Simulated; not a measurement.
# What PBE and r²SCAN cost for BeZn4O

The system is a crystal of composition BeZn4O. A run at the r²SCAN level (12 atoms, 12×12×2 k mesh) took 84 s, on 1 thread of an Intel Xeon Platinum 8488C (Sapphire Rapids). Every run below took under five minutes.

Cell: 12 atoms, space group P3m1, edges of 2.653, 2.653 and 28.877 Å, angles of 90°, 90° and 120°, 14.67 Å³ per atom. Single points with forces and stress, computed with an electronic-structure code. Settings: no spin polarisation. Each run used 1 thread of an Intel Xeon Platinum 8488C (Sapphire Rapids).
- PBE (plane waves to 420 eV with PAW; 12×12×1 mesh): 25 s; no gap, pressure 0.0 GPa, largest force 0.007 eV/Å
- r²SCAN (plane waves to 500 eV with PAW; 12×12×2 mesh): 84 s; no gap, pressure −3.5 GPa, largest force 0.080 eV/Å

No ratio is drawn from the two times, since the runs differ in settings.

The r²SCAN run was launched with `dft run input.yaml --threads 1 --pin off --max-ram 2560MiB --backend cpu --events-out ev --progress --plain --runs-dir out`.

Each time is the wall time of a single run on a shared host, where other jobs can slow it. The times of the program are those of a development build of December 2026. The results hold for the settings shown, and need not be converged.
